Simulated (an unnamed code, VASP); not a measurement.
The cost of calculations on Ti8Al8

The system is a slab of composition Ti8Al8. A relaxation of the atoms at the r²SCAN+rVV10 level (16 atoms, 18×10×1 k mesh) took 8.5 min in the unnamed code, on 4 threads of an AMD EPYC 7R43 (Zen 3).

Starting cell: 16 atoms, edges of 2.805, 4.933 and 30.153 Å, angles of 90°. Relaxation of the atoms, computed with the unnamed code. Further output: fields on a grid. Settings: plane waves to 500 eV with PAW (an earlier set); an 18×10×1 k mesh; no spin polarisation. r²SCAN+rVV10 took 8.5 min on 4 threads of an AMD EPYC 7R43 (Zen 3). Result: no gap.

Another structure of this composition: 16 atoms, edges of 2.821, 4.960 and 30.242 Å, angles of 90°. Single point with forces, stress and fields on a grid, run with VASP 6.6.1. Settings: plane waves to 520 eV with PAW (Al, Ti_sv); a 14×8×1 k mesh; no spin polarisation; PBE. Result: no gap, largest force 0.009 eV/Å.

The r²SCAN+rVV10 run was launched with:
    dft run input.yaml --threads 4 --pin off --max-ram 10240MiB --backend cpu --events-out ev --progress --plain --runs-dir out

Each time is the wall time of a single run on a shared host, where other jobs can slow it. The unnamed code was a development build of December 2026, and later builds may differ in speed. Results belong to these settings; their convergence is not shown here.
